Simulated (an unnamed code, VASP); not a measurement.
# VSe at 4 levels of theory: results, times and hardware

The system is a crystal of composition VSe. A run at the HSE06 level (4 atoms, 5×5×3 k mesh) finished in 44 min in VASP, with 1 MPI rank on an Intel Xeon Platinum 8488C (Sapphire Rapids).

Cell: 4 atoms, space group P6_3/mmc, edges of 3.582, 3.582 and 5.992 Å, angles of 90°, 90° and 120°, 16.65 Å³ per atom. Single points with forces, stress and populations, computed with VASP 6.6.1. Settings: spin-polarised. Each one ran with 1 MPI rank on an Intel Xeon Platinum 8488C (Sapphire Rapids).
- PBE (plane waves to 520 eV with PAW (Se, V_sv); 9×9×5 mesh): 2.2 min; no gap, pressure 5.8 GPa, net moment 4.22 μB
- r²SCAN+U (plane waves to 520 eV with PAW (Se, V_sv); 6×6×3 mesh; U = 1 eV on V): 3.5 min; no gap, pressure 19.1 GPa, net moment 5.87 μB
- HSE06 (plane waves to 450 eV with PAW (Se, V_sv); 5×5×3 mesh; PRECFOCK = Fast): 44 min; gap 0.42 eV, pressure 17.6 GPa, net moment 6.00 μB

No ratio to PBE is drawn for r²SCAN+U or HSE06, since the runs differ in settings. The times of r²SCAN+U and HSE06 include a first step with PBE, which took 55 s and 26 s.

Starting cell: 4 atoms, space group P6_3/mmc, edges of 3.770, 3.770 and 5.784 Å, angles of 90°, 90° and 120°, 17.80 Å³ per atom. Relaxation of cell and atoms, run with the unnamed code. Further output: populations. Settings: plane waves to 500 eV with PAW; a 6×6×4 k mesh; spin-polarised. r²SCAN result: relaxed volume 19.26 Å³/atom, no gap, net moment 5.96 μB.

Each step of the HSE06 run was launched with `mpirun -np 1 vasp_std > vasp.out`.

Each time is the wall time of a single run on a host shared with other jobs, which makes it rough. Gaps are read on the k mesh, which can miss the band edges. Some runs may not have reached the lowest state. The results hold for the settings shown, and need not be converged.
